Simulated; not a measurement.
Timings for KSrPO4: PBE, r²SCAN and more

The system is a periodic cell of composition KSrPO4. A relaxation of cell and atoms at the r²SCAN level (28 atoms, 4×4×4 k mesh) took 3.4 min, on 8 threads of an AMD EPYC 7B13 (Zen 3).

Starting cell: 28 atoms, space group Pnma, edges of 7.442, 5.628 and 9.765 Å, angles of 90°, 14.61 Å³ per atom. Relaxations of cell and atoms, run with an electronic-structure code. Settings: a 4×4×4 k mesh; no spin polarisation. Each run used 8 threads of an AMD EPYC 7B13 (Zen 3).

Method      Basis        Relaxed volume (Å³/atom)  Gap (eV)  Wall time  Notes
PBE-D3(BJ)  PAW, 420 eV  14.09                     5.34      2.7 min
PBEsol      PAW, 420 eV  13.87                     5.28      2.3 min
r²SCAN      PAW, 500 eV  14.02                     6.10      3.4 min    also fields on a grid

No ratio to PBE-D3(BJ) is drawn for r²SCAN, since the runs differ in settings.

The r²SCAN run was launched with:
    dft run input.yaml --threads 8 --pin off --max-ram 22528MiB --backend cpu --events-out ev --progress --plain --runs-dir out

Each time is the wall time of a single run on a shared host, where other jobs can slow it. The program was a development build of December 2026, and later builds may differ in speed. Gaps are read on the k mesh, which can miss the band edges. The results hold for the settings shown, and need not be converged.
